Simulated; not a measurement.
ZnSe2 at 2 levels of theory: results, times and hardware

The system is a crystal of composition ZnSe2. A relaxation of cell and atoms at the r²SCAN level (3 atoms, 6×6×6 k mesh) needed 1.7 min, on 1 thread of an Arm Neoverse V2. Every run below took under five minutes.

Starting cell: 3 atoms, space group I4/mmm, edges of 5.281 Å, angles of 138.6°, 138.6° and 59.9°, 21.22 Å³ per atom. Relaxations of cell and atoms, computed with an electronic-structure code. Settings: a 6×6×6 k mesh; no spin polarisation.

Method  Basis        Relaxed volume (Å³/atom)  Gap (eV)  Wall time  Hardware
PBE     PAW, 420 eV  21.74                     none      32 s       1 thread, Arm Neoverse V1
r²SCAN  PAW, 500 eV  21.60                     none      1.7 min    1 thread, Arm Neoverse V2

No cost ratio is given, since the runs differ in hardware and settings.

The r²SCAN run was launched with:
    dft run input.yaml --threads 1 --pin off --max-ram 3072MiB --backend cpu --events-out ev --progress --plain --runs-dir out

Times are wall-clock times, each measured once on a host shared with other jobs, which makes it rough. The program was a development build of December 2026, and later builds may differ in speed. The results hold for the settings shown, and need not be converged.
